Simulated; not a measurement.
# How long does MP2 take for C4H12Cu?

C4H12Cu has 17 atoms, and is taken here with a charge of −1 and with spin multiplicity 3, which need not be its ground state. A run at the MP2/def2-TZVPD level (304 basis functions) needed 17 s, on 4 threads of an Intel Xeon 6975P-C (Granite Rapids), building on an earlier run. Every run below took under a minute.

Neighbour distances: Cu–C 2.04 to 2.11 Å, C–H 1.11 to 1.12 Å. Single points, run with an electronic-structure code. Settings: unrestricted; no search from other starts. Each run used 4 threads of an Intel Xeon 6975P-C (Granite Rapids).

| Method | Basis | Energy (hartree) | Correlation energy (hartree) | Wall time | Notes |
| --- | --- | --- | --- | --- | --- |
| PBE-D4 | def2-TZVPD (304 functions) | −1799.68084 | – | 4.1 s | started from an earlier run |
| r²SCAN-D4 | def2-TZVPD (304 functions) | −1800.03850 | – | 8.0 s | started from an earlier run |
| HF | STO-3G (50 functions) | −1777.01748 | – | 0.55 s |  |
| B3LYP-D4 | def2-TZVPD (304 functions) | −1800.22439 | – | 8.5 s | started from an earlier run |
| PBE0-D4 | def2-TZVPD (304 functions) | −1799.68695 | – | 8.5 s | started from an earlier run |
| ωB97X-V | def2-TZVPD (304 functions) | −1799.91221 | – | 18 s | started from an earlier run |
| MP2 | def2-TZVPD (304 functions) | −1798.41758 | −1.12069 | 17 s | 13 frozen orbitals; started from an earlier run |

No ratio to PBE-D4/def2-TZVPD is drawn for the higher levels, because of a start from an earlier run. The highest filled level lies above zero in at least one run, where the extra charge is then held only by the finite basis.

The MP2/def2-TZVPD run was launched with `dft run in.yaml --threads 4 --pin off --events-out ev --progress --plain --max-ram 8704MiB`.

Times are wall-clock times, each measured once on a shared host, where other jobs can slow it. The times of the program are those of a development build of December 2026. The results hold for the settings shown, and need not be converged.
